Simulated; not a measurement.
# Timings for C2H5BO: PBE, CCSD(T) and more

C2H5BO has 9 atoms, and is taken here as neutral and with spin multiplicity 1. A run at the CCSD(T)/def2-TZVPP level (194 basis functions) took 63 s, on 2 threads of an Arm Neoverse V2. Every run below took under five minutes.

Neighbour distances include: C–O 1.43 to 1.56 Å, B–O 1.60 Å, B–C 1.37 Å, C–H 1.07 to 1.09 Å. Single points, computed with an electronic-structure code. Settings: def2-TZVPP (194 functions). Each run used 2 threads of an Arm Neoverse V2.

| Method | Energy (hartree) | Correlation energy (hartree) | HOMO–LUMO gap (eV) | Wall time | Notes |
| --- | --- | --- | --- | --- | --- |
| PBE-D4 | −179.02047 | – | – | 2.0 s |  |
| r²SCAN-D4 | −179.14019 | – | – | 3.9 s |  |
| B3LYP-D4 | −179.26414 | – | – | 2.8 s |  |
| PBE0-D4 | −179.03148 | – | 6.63 | 2.6 s |  |
| ωB97M-V | −179.16800 | – | – | 8.5 s |  |
| CCSD(T) | −178.87156 | −0.73637 | – | 63 s | 4 frozen orbitals |

On like hardware and at like settings, r²SCAN-D4 took about 1.9 times as long as PBE-D4, ωB97M-V about 4.2 times and CCSD(T) about 31 times.

The CCSD(T) run was launched with `dft run in.yaml --threads 2 --pin off --events-out ev --progress --plain --max-ram 4352MiB`.

Times are wall-clock times, each measured once on a shared host, where other jobs can slow it. The program was a development build of December 2026, and later builds may differ in speed. Unless noted, its times include a search for a lower state from other starts. Results belong to these settings; their convergence is not shown here.
